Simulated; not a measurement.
# C2H9AlSn at 8 levels of theory: results, times and hardware

C2H9AlSn (SMILES [CH3][SnH]([CH3])[AlH2]) has 13 atoms, and is taken here as neutral and with spin multiplicity 1. A run at the CCSD(T)/def2-TZVPP level (280 basis functions) finished in 5.1 min, on 4 threads of an Arm Neoverse V1.

Neighbour distances include: Al–Sn 2.67 Å, Sn–C 2.15 to 2.16 Å, Sn–H 1.73 Å, Al–H 1.59 Å. Single points, run with an electronic-structure code. Settings: core potential. Each run used 4 threads of an Arm Neoverse V1.

| Method | Basis | Energy (hartree) | Correlation energy (hartree) | HOMO–LUMO gap (eV) | Dipole (D) | Wall time | Notes |
| --- | --- | --- | --- | --- | --- | --- | --- |
| PBE-D4 | def2-TZVPP (280 functions) | −538.11291 | – | 3.14 | 0.72 | 3.2 s | also forces |
| r²SCAN-D4 | def2-TZVPP (280 functions) | −538.37368 | – | 3.61 | 0.69 | 6.5 s | also forces |
| B3LYP-D4 | def2-TZVPP (280 functions) | −538.49770 | – | 4.51 | 0.64 | 7.0 s | also forces |
| PBE0-D4 | def2-TZVPP (280 functions) | −538.16737 | – | 4.88 | – | 4.0 s |  |
| ωB97X-V | def2-TZVPP (280 functions) | −538.29428 | – | 8.90 | – | 11 s |  |
| B2PLYP | def2-TZVPP (280 functions) | −537.96183 | – | – | – | 7.5 s | 11 frozen orbitals |
| MP2 | def2-QZVPP (536 functions) | −537.29661 | −1.02206 | – | – | 32 s | 11 frozen orbitals |
| CCSD(T) | def2-TZVPP (280 functions) | −537.11583 | −0.85389 | – | – | 5.1 min | 11 frozen orbitals |

On like hardware and at like settings, r²SCAN-D4/def2-TZVPP took about 2.0 times as long as PBE-D4/def2-TZVPP, and B3LYP-D4/def2-TZVPP about 2.2 times. No ratio to PBE-D4/def2-TZVPP is drawn for the other higher levels, since the runs differ in settings.

The CCSD(T)/def2-TZVPP run was launched with `dft run in.yaml --threads 4 --pin off --events-out ev --progress --plain --max-ram 10444MiB`.

Each time is the wall time of a single run on a shared host, where other jobs can slow it. The program was a development build of December 2026, and later builds may differ in speed. Unless noted, its times include a search for a lower state from other starts. The results hold for the settings shown, and need not be converged.
